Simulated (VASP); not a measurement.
# Timings for MgBe4Cu: PBEsol and r²SCAN

The system is a crystal of composition MgBe4Cu. A run at the r²SCAN level (6 atoms, 8×8×8 k mesh) took 3.6 min in VASP, with 1 MPI rank on an Intel Xeon. Every run below took under five minutes.

Cell: 6 atoms, space group F-43m, edges of 4.390 Å, angles of 60°, 9.97 Å³ per atom. Single points with forces and stress, run with VASP 6.6.1. Settings: no spin polarisation. Each one ran with 1 MPI rank on an Intel Xeon.
- PBEsol (plane waves to 600 eV with PAW (Be, Cu, Mg); 6×6×6 mesh): 30 s; no gap, pressure 0.3 GPa, largest force 0.008 eV/Å
- r²SCAN (plane waves to 660 eV with PAW (Be, Cu, Mg); 8×8×8 mesh): 3.6 min; no gap, pressure 1.4 GPa, largest force 0.019 eV/Å

No ratio is drawn from the two times, since the runs differ in settings. The time of r²SCAN includes a first step with PBE, which took 73 s.

Each step of the r²SCAN run was launched with `mpirun -np 1 vasp_std > vasp.out`.

Each time is the wall time of a single run on a host shared with other jobs, which makes it rough. Results belong to these settings; their convergence is not shown here.
